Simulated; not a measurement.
# How long does r²SCAN take for CClF2Ge?

CClF2Ge has 5 atoms, and is taken here with a charge of +1 and with spin multiplicity 1. A run at the r²SCAN-D4/def2-SVP level (92 basis functions) took 1.4 s, on 1 thread of an Intel Xeon 6975P-C (Granite Rapids).

Neighbour distances: Ge–Cl 2.68 Å, Ge–F 1.73 Å, C–Cl 1.63 Å, C–F 1.33 Å. Single points, computed with an electronic-structure code. Hardware for each run: 1 thread of an Intel Xeon 6975P-C (Granite Rapids).
- r²SCAN-D4 (def2-SVP, 92 functions; no search from other starts): 1.4 s; energy −2773.87214 hartree, HOMO–LUMO gap 2.66 eV
- HF (STO-3G, 42 functions): 0.22 s; energy −2739.47585 hartree

No ratio is drawn from the two times, since the runs differ in settings.

The r²SCAN-D4/def2-SVP run was launched with `dft run input.yaml --threads 1 --pin off --max-ram 2610MiB --events-out events.jsonl --progress --plain --runs-dir runs`.

Each time is the wall time of a single run on a host shared with other jobs, which makes it rough. The times of the program are those of a development build of December 2026. Unless noted, its times include a search for a lower state from other starts. The results hold for the settings shown, and need not be converged.
